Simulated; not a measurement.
Timings for HfI3F: SVWN5 and PBE0

HfI3F has 5 atoms, and is taken here with a charge of +1 and with spin multiplicity 2. A run at the PBE0/def2-TZVPD level (260 basis functions) took 80 s, on 2 threads of an Arm Neoverse V1.

Neighbour distances: Hf–I 2.69 Å, Hf–F 1.89 Å. Single point, computed with an electronic-structure code. Settings: def2-TZVPD (260 functions); unrestricted; core potential. PBE0 took 80 s on 2 threads of an Arm Neoverse V1. Result: energy −1040.92161 hartree.

Another geometry was used too. Neighbour distances: Hf–I 2.65 to 2.69 Å, Hf–F 1.87 Å. The geometry need not be a minimum. Single point with forces, run with an electronic-structure code. Settings: def2-SVPD (163 functions); unrestricted; density fitting; core potential. SVWN5 took 13 s on 4 threads of an Arm Neoverse V1. Result: energy −1038.88650 hartree.

The PBE0/def2-TZVPD run was launched with:
    dft run input.yaml --threads 2 --pin off --max-ram 5220MiB --events-out events.jsonl --progress --plain --runs-dir runs

Each time is the wall time of a single run on a shared host, where other jobs can slow it. The program was a development build of December 2026, and later builds may differ in speed. Unless noted, its times include a search for a lower state from other starts. Results belong to these settings; their convergence is not shown here.
